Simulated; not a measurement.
# C3H6Mg: results and run times by method

C3H6Mg has 10 atoms, and is taken here as neutral and with spin multiplicity 1. A run at the r²SCAN-D4/def2-SVP level (90 basis functions) finished in 1.4 s, on 2 threads of an Intel Xeon Platinum 8259CL (Cascade Lake). Every run below took under ten seconds.

Neighbour distances: Mg–C 2.59 to 2.62 Å, C–C 1.30 to 1.50 Å, Mg–H 1.63 to 1.64 Å, C–H 1.07 to 1.09 Å. Single points, computed with an electronic-structure code. Hardware for each run: 2 threads of an Intel Xeon Platinum 8259CL (Cascade Lake).
- r²SCAN-D4 (def2-SVP, 90 functions; no search from other starts): 1.4 s; energy −317.59032 hartree
- HF (STO-3G, 30 functions): 0.16 s; energy −312.61207 hartree

No ratio is drawn from the two times, since the runs differ in settings.

The r²SCAN-D4/def2-SVP run was launched with `dft run input.yaml --threads 2 --pin off --max-ram 4350MiB --events-out events.jsonl --progress --plain --runs-dir runs`.

Times are wall-clock times, each measured once on a host shared with other jobs, which makes it rough. The times of the program are those of a development build of December 2026. Unless noted, its times include a search for a lower state from other starts. Results belong to these settings; their convergence is not shown here.
